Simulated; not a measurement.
# C6H3ClSe at 2 levels of theory: results, times and hardware

C6H3ClSe (SMILES C#Cc1[se]ccc1Cl) has 11 atoms, and is taken here as neutral and with spin multiplicity 3, which need not be its ground state. A run at the PBE0/def2-SVPD level (212 basis functions) needed 64 s, on 2 threads of an Intel Xeon at 2.5 GHz (Skylake/Cascade Lake).

Neighbour distances: C–Se 1.87 to 1.90 Å, C–Cl 1.73 Å, C–C 1.23 to 1.43 Å, C–H 1.08 to 1.10 Å. Single point, run with an electronic-structure code. Settings: def2-SVPD (212 functions); unrestricted. PBE0 took 64 s on 2 threads of an Intel Xeon at 2.5 GHz (Skylake/Cascade Lake). Result: energy −3090.71011 hartree.

Another geometry was used too. Neighbour distances: C–Se 1.85 to 1.88 Å, C–Cl 1.72 Å, C–C 1.20 to 1.41 Å, C–H 1.05 to 1.08 Å. Single point, computed with an electronic-structure code. Settings: def2-SVP (149 functions); unrestricted; no search from other starts. r²SCAN-D4 took 15 s on 2 threads of an Intel Xeon at 2.5 GHz (Skylake/Cascade Lake). Result: energy −3091.23293 hartree.

The PBE0/def2-SVPD run was launched with `dft run input.yaml --threads 2 --pin off --max-ram 5220MiB --events-out events.jsonl --progress --plain --runs-dir runs`.

Each time is the wall time of a single run on a shared host, where other jobs can slow it. The times of the program are those of a development build of December 2026. Unless noted, its times include a search for a lower state from other starts. The results hold for the settings shown, and need not be converged.
